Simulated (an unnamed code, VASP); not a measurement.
# LiTlTe2 at 4 levels of theory: results, times and hardware

The system is a crystal of composition LiTlTe2. A run at the HSE06 level (4 atoms, 6×6×2 k mesh) needed 1.8 h in VASP, with 1 MPI rank on an Intel Xeon (Emerald Rapids).

Cell: 4 atoms, space group P3m1, edges of 4.608, 4.608 and 7.466 Å, angles of 90°, 90° and 120°, 34.32 Å³ per atom. Single points with forces and stress, run with VASP 6.6.1. Settings: a 6×6×2 k mesh; no spin polarisation.
- PBE (plane waves to 750 eV with PAW (Li_sv, Te, Tl_d)): 76 s with 1 MPI rank on an AMD EPYC (Zen 5); no gap, pressure 0.8 GPa, largest force 0.233 eV/Å
- r²SCAN (plane waves to 830 eV with PAW (Li_sv, Te, Tl_d)): 6.2 min with 1 MPI rank on an Intel Xeon (Emerald Rapids); no gap, pressure 0.0 GPa, largest force 0.019 eV/Å
- HSE06 (plane waves to 650 eV with PAW (Li_sv, Te, Tl_d)): 1.8 h with 1 MPI rank on an Intel Xeon (Emerald Rapids); no gap, pressure −0.5 GPa, largest force 0.115 eV/Å

No ratio to PBE is drawn for r²SCAN or HSE06, since the runs differ in hardware and settings. The times of r²SCAN and HSE06 include a first step with PBE, which took 1.7 min and 53 s.

Starting cell: 4 atoms, space group P3m1, edges of 4.577, 4.577 and 7.243 Å, angles of 90°, 90° and 120°, 32.84 Å³ per atom. Relaxation of cell and atoms, computed with the unnamed code. Settings: plane waves to 500 eV with PAW; a 6×6×4 k mesh; no spin polarisation; r²SCAN+rVV10. Result: relaxed volume 33.41 Å³/atom, no gap.

Each step of the HSE06 run was launched with `mpirun -np 1 vasp_std > vasp.out`.

Each time is the wall time of a single run on a host shared with other jobs, which makes it rough. The unnamed code was a development build of December 2026. Results belong to these settings; their convergence is not shown here.
